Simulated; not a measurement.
# How long does HSE06 take for RuSn23O48?

The system is a supercell of composition RuSn23O48. A run at the HSE06 level (72 atoms, 1×1×1 k mesh) needed 3.5 min, on 8 threads of an Intel Xeon Platinum 8488C (Sapphire Rapids), building on an earlier run.

Cell: 72 atoms, edges of 9.655, 9.655 and 9.714 Å, angles of 90°, 12.58 Å³ per atom. Single points with forces, run with an electronic-structure code. Settings: a 1×1×1 k mesh; spin-polarised; total moment held.

| Method | Basis | Gap (eV) | Largest force (eV/Å) | Net moment (μB) | Wall time | Hardware | Notes |
| --- | --- | --- | --- | --- | --- | --- | --- |
| PBE | PAW (an earlier set), 420 eV | none | 0.010 | 4.00 | 2.4 s | 1 × NVIDIA H100 + 4 threads, AMD EPYC 7R13 (Zen 3) | started from an earlier run |
| r²SCAN | PAW (an earlier set), 500 eV | none | 0.096 | 4.00 | 5.2 s | 1 × NVIDIA H100 + 4 threads, AMD EPYC 7R13 (Zen 3) |  |
| HSE06 | PAW (an earlier set), 420 eV | none | 0.278 | 4.00 | 3.5 min | 8 threads, Intel Xeon Platinum 8488C (Sapphire Rapids) | started from an earlier run; also populations, field gradients and analysis of states |
| HSE06 | PAW (an earlier set), 420 eV | none | 0.278 | 4.00 | 35 s | 1 × NVIDIA H100 + 4 threads, AMD EPYC 7R13 (Zen 3) | started from an earlier run; also populations, field gradients and analysis of states |

No ratio to PBE is drawn for r²SCAN, HSE06 (CPU) or HSE06 (GPU), since the runs differ in hardware or settings. At one k point in this cell, the results of HSE06 (CPU) and HSE06 (GPU) may be off.

The HSE06 (CPU) run was launched with `dft run input.yaml --threads 8 --pin off --max-ram 19783MiB --backend cpu --events-out ev --progress --plain --runs-dir out`.

Each time is the wall time of a single run on a shared host, where other jobs can slow it. Other jobs may have used the GPU too. The times of the program are those of a development build of December 2026. With spin, its times can include a search for a lower state. The 1×1×1 mesh is coarse, and a denser one would cost more. The results hold for the settings shown, and need not be converged.
